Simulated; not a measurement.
How long does r²SCAN take for SnGeH4O?

SnGeH4O (SMILES [OH][SnH]=[GeH2]) has 7 atoms, and is taken here as neutral and with spin multiplicity 1. A run at the r²SCAN-D4/def2-SVP level (92 basis functions) took 1.7 s, on 2 threads of an Intel Xeon Platinum 8259CL (Cascade Lake). Every run below took under ten seconds.

Neighbour distances include: Sn–Ge 2.67 Å, Sn–O 2.01 Å, Sn–H 1.94 Å, Ge–H 1.62 Å. Single points, computed with an electronic-structure code. Each one ran with 2 threads of an Intel Xeon Platinum 8259CL (Cascade Lake).

Method     Basis                    Energy (hartree)  HOMO–LUMO gap (eV)  Wall time  Notes
r²SCAN-D4  def2-SVP (92 functions)  −2368.60061       2.45                1.7 s      no search from other starts; core potential
HF         STO-3G (54 functions)    −8091.08707       –                   0.75 s

No ratio is drawn from the two times, since the runs differ in settings.

The r²SCAN-D4/def2-SVP run was launched with:
    dft run input.yaml --threads 2 --pin off --max-ram 4350MiB --events-out events.jsonl --progress --plain --runs-dir runs

Times are wall-clock times, each measured once on a host shared with other jobs, which makes it rough. The times of the program are those of a development build of December 2026. Unless noted, its times include a search for a lower state from other starts. The results hold for the settings shown, and need not be converged.
